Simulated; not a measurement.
# Zr2Ga46O72: results and run times by method

The system is a supercell of composition Zr2Ga46O72 with a charge of +1 per cell. A run at the r²SCAN level (120 atoms, 1×1×1 shifted k mesh) needed 11 s, on one NVIDIA H100 GPU and 11 threads of an AMD EPYC 7R13 (Zen 3). Every run below took under a minute.

Cell: 120 atoms, edges of 12.277, 9.142 and 11.621 Å, angles of 90°, 103.7° and 90°, 10.56 Å³ per atom. Single point with forces, populations and analysis of states, computed with an electronic-structure code. Settings: plane waves to 500 eV with PAW; a 1×1×1 shifted k mesh; spin-polarised; symmetry off. r²SCAN took 11 s on one NVIDIA H100 GPU and 11 threads of an AMD EPYC 7R13 (Zen 3). Result: gap 0.05 eV, largest force 0.312 eV/Å, net moment 0.81 μB.

Starting cell: 120 atoms, edges of 12.277, 9.142 and 11.621 Å, angles of 90°, 103.7° and 90°, 10.56 Å³ per atom. Its atoms' positions may differ from those above. Relaxation of the atoms, computed with an electronic-structure code. Further output: populations. Settings: plane waves to 420 eV with PAW; a 1×1×1 shifted k mesh; spin-polarised; symmetry off. PBEsol took 28 s on one NVIDIA H100 GPU and 11 threads of an AMD EPYC 7R13 (Zen 3). Result: no gap.

The r²SCAN run was launched with `dft run in.yaml --threads 11 --pin off --max-ram 112100MiB --runs-dir r --events-out ev --progress --plain --backend cuda --devices 0, --max-vram 75GiB`.

Times are wall-clock times, each measured once on a host shared with other jobs, which makes it rough. Other jobs may have used the GPU too. The times of the program are those of a development build of December 2026. With spin, its times can include a search for a lower state. Gaps lie between the cell's highest filled and lowest empty level on the k mesh. The 1×1×1 mesh is coarse, and a denser one would cost more. Some runs may not have reached the lowest state. Results belong to these settings; their convergence is not shown here.
